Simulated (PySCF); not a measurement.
# C5H11ClSi at 2 levels of theory: results, times and hardware

C5H11ClSi (SMILES ClC1CCCC[SiH2]1) has 18 atoms, and is taken here as neutral and with spin multiplicity 1. An NMR calculation at the B3LYP/pcSseg-1 level (188 basis functions) took 26 s in PySCF, on 1 thread of an Arm Neoverse V1. Every run below took under a minute.

Neighbour distances include: C–Cl 1.80 Å, Si–C 1.90 to 1.91 Å, C–C 1.52 to 1.53 Å, Si–H 1.46 to 1.47 Å. NMR calculations, run with PySCF 2.14.0 (with in-house routines). Settings: pcSseg-1 (188 functions); density fitting; continuum solvent, chloroform. Each one ran with 1 thread of an Arm Neoverse V1.

| Method | Mean C shielding (ppm) | Mean H shielding (ppm) | HOMO–LUMO gap (eV) | Wall time |
| --- | --- | --- | --- | --- |
| PBE | 150.8 | 29.20 | 5.97 | 21 s |
| B3LYP | 150.4 | 29.50 | 7.86 | 26 s |

On like hardware and at like settings, B3LYP took about 1.2 times as long as PBE.

Each time is the wall time of a single run on a host shared with other jobs, which makes it rough. The results hold for the settings shown, and need not be converged.
